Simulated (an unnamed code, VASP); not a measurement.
# Zn16Se15: results and run times by method

The system is a supercell of composition Zn16Se15 with a charge of +2 per cell. A run at the PBE0 level (31 atoms, 1×1×1 k mesh) finished in 7.7 min in VASP, with 1 MPI rank on an AMD EPYC (Zen 5).

Cell: 31 atoms, edges of 9.812 Å, angles of 109.5°, 23.46 Å³ per atom. Single points with forces and stress, computed with VASP 6.6.1. Settings: plane waves to 400 eV with PAW (Se, Zn); a 1×1×1 k mesh; no spin polarisation.
- PBE: 4.3 min with 1 MPI rank on an Intel Xeon Platinum 8481C (Sapphire Rapids); largest force 0.016 eV/Å
- PBE0 (PRECFOCK = Fast): 7.7 min with 1 MPI rank on an AMD EPYC (Zen 5); largest force 0.048 eV/Å

No ratio is drawn from the two times, since the runs differ in hardware. The time of PBE0 includes a first step with PBE, which took 1.7 min.

Cell: 31 atoms, edges of 9.812 Å, angles of 109.5°, 23.46 Å³ per atom. Its atoms' positions may differ from those above. Single points with forces, run with the unnamed code. Settings: no spin polarisation. Each one ran with 8 threads of an Intel Xeon Platinum 8488C (Sapphire Rapids).
- PBE (plane waves to 420 eV with PAW (an earlier set); 2×2×2 shifted mesh): gap 2.75 eV, largest force 0.020 eV/Å
- r²SCAN (plane waves to 500 eV with PAW (an earlier set); 1×1×1 shifted mesh): gap 3.03 eV, largest force 0.091 eV/Å

Each step of the PBE0 run was launched with `mpirun -np 1 vasp_gam > vasp.out`.

Each time is the wall time of a single run on a host shared with other jobs, which makes it rough. Gaps lie between the cell's highest filled and lowest empty level on the k mesh. The 1×1×1 mesh is coarse, and a denser one would cost more. The results hold for the settings shown, and need not be converged.
